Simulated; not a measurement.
# NH4O at 11 levels of theory: results, times and hardware

NH4O has 6 atoms, and is taken here as neutral and with spin multiplicity 2. A run at the CCSD(T)/def2-TZVPP level (118 basis functions) took 17 s, on 2 threads of an Arm Neoverse V2. Every run below took under a minute.

Neighbour distances: O–H 0.96 to 0.97 Å, N–H 1.02 Å. No bond of normal length joins H2O and NH2, which come within 1.99 Å. Single points, computed with an electronic-structure code. Settings: unrestricted. Hardware for each run: 2 threads of an Arm Neoverse V2.

| Method | Basis | Energy (hartree) | Correlation energy (hartree) | Wall time | Notes |
| --- | --- | --- | --- | --- | --- |
| BLYP-D4 | def2-TZVPP (118 functions) | −132.34421 | – | 1.1 s |  |
| PBE-D4 | def2-TZVPP (118 functions) | −132.22119 | – | 1.1 s |  |
| B97M-V | def2-TZVPP (118 functions) | −132.33586 | – | 3.6 s |  |
| r²SCAN-D4 | def2-TZVPP (118 functions) | −132.30429 | – | 2.3 s |  |
| B3LYP-D4 | def2-TZVPP (118 functions) | −132.38289 | – | 1.1 s |  |
| PBE0-D4 | def2-TZVPP (118 functions) | −132.22696 | – | 1.1 s |  |
| ωB97M-V | def2-TZVPP (118 functions) | −132.31583 | – | 3.4 s |  |
| PBE-QIDH | def2-TZVPP (118 functions) | −132.20885 | – | 1.5 s | 2 frozen orbitals |
| MP2 | def2-QZVPP (234 functions) | −132.14737 | −0.48385 | 4.0 s | 2 frozen orbitals |
| RPA@PBE | def2-TZVPP (118 functions) | −132.36695 | −0.73257 | 2.8 s | 2 frozen orbitals |
| CCSD(T) | def2-TZVPP (118 functions) | −132.14088 | −0.48435 | 17 s | 2 frozen orbitals |

No ratio to PBE-D4/def2-TZVPP is drawn for the higher levels, because of different settings or searches for a lower state.

The CCSD(T)/def2-TZVPP run was launched with `dft run in.yaml --threads 2 --pin off --events-out ev --progress --plain --max-ram 4352MiB`.

Times are wall-clock times, each measured once on a shared host, where other jobs can slow it. The times of the program are those of a development build of December 2026. Unless noted, its times include a search for a lower state from other starts. The results hold for the settings shown, and need not be converged.
